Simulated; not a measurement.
How long does RPA@PBE take for CuI2?

CuI2 has 3 atoms, and is taken here with a charge of −1 and with spin multiplicity 5, which need not be its ground state. A run at the RPA@PBE/def2-TZVPD level (166 basis functions) needed 20 s, on 4 threads of an Arm Neoverse V2, building on an earlier run.

Neighbour distances: I–I 3.14 Å, Cu–I 2.76 Å. Single points, computed with an electronic-structure code. Settings: def2-TZVPD (166 functions); unrestricted; no search from other starts; core potential; started from an earlier run. Hardware for each run: 4 threads of an Arm Neoverse V2.

Method        Energy (hartree)  Correlation energy (hartree)  Wall time  Notes
LDA           −2232.30707       –                             7.5 s
PBE-D4        −2235.64217       –                             12 s
B97M-V        −2235.52549       –                             57 s
r²SCAN-D4     −2236.12065       –                             8.5 s
HF            −2232.27310       –                             13 s
B3LYP-D4      −2236.13689       –                             23 s
CAM-B3LYP-D4  −2235.99020       –                             16 s
PBE0-D4       −2235.67667       –                             18 s
RPA@PBE       −2233.89982       −1.79377                      20 s       17 frozen orbitals

No ratio to PBE-D4 is drawn for the higher levels, because of a start from an earlier run. The highest filled level lies above zero in at least one run, where the extra charge is then held only by the finite basis.

The RPA@PBE run was launched with:
    dft run in.yaml --threads 4 --pin off --events-out ev --progress --plain --max-ram 3916MiB

Each time is the wall time of a single run on a host shared with other jobs, which makes it rough. The program was a development build of December 2026, and later builds may differ in speed. Results belong to these settings; their convergence is not shown here.
